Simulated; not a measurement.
# What PBE and CCSD(T) cost for MgAlNH3

MgAlNH3 has 6 atoms, and is taken here with a charge of −1 and with spin multiplicity 1. A run at the CCSD(T)/def2-TZVPPD level (171 basis functions) finished in 27 s, on 2 threads of an Intel Xeon 6975P-C (Granite Rapids). Every run below took under a minute.

Neighbour distances: Mg–Al 3.23 Å, Al–N 1.83 Å, Al–H 1.68 Å, N–H 1.01 Å. Single points, run with an electronic-structure code. Settings: def2-TZVPPD (171 functions). Each run used 2 threads of an Intel Xeon 6975P-C (Granite Rapids).

| Method | Energy (hartree) | Correlation energy (hartree) | HOMO–LUMO gap (eV) | Wall time | Notes |
| --- | --- | --- | --- | --- | --- |
| PBE-D4 | −498.80316 | – | – | 1.7 s |  |
| r²SCAN-D4 | −499.03449 | – | – | 3.1 s |  |
| B3LYP-D4 | −499.18622 | – | – | 2.0 s |  |
| PBE0-D4 | −498.84456 | – | 2.16 | 2.3 s |  |
| ωB97M-V | −499.06812 | – | – | 7.5 s |  |
| CCSD(T) | −498.32441 | −0.55784 | – | 27 s | 7 frozen orbitals |

On like hardware and at like settings, r²SCAN-D4 took about 1.9 times as long as PBE-D4, ωB97M-V about 4.5 times and CCSD(T) about 16 times. The highest filled level lies above zero in at least one run, where the extra charge is then held only by the finite basis.

The CCSD(T) run was launched with `dft run in.yaml --threads 2 --pin off --events-out ev --progress --plain --max-ram 4352MiB`.

Each time is the wall time of a single run on a host shared with other jobs, which makes it rough. The program was a development build of December 2026, and later builds may differ in speed. Unless noted, its times include a search for a lower state from other starts. Results belong to these settings; their convergence is not shown here.
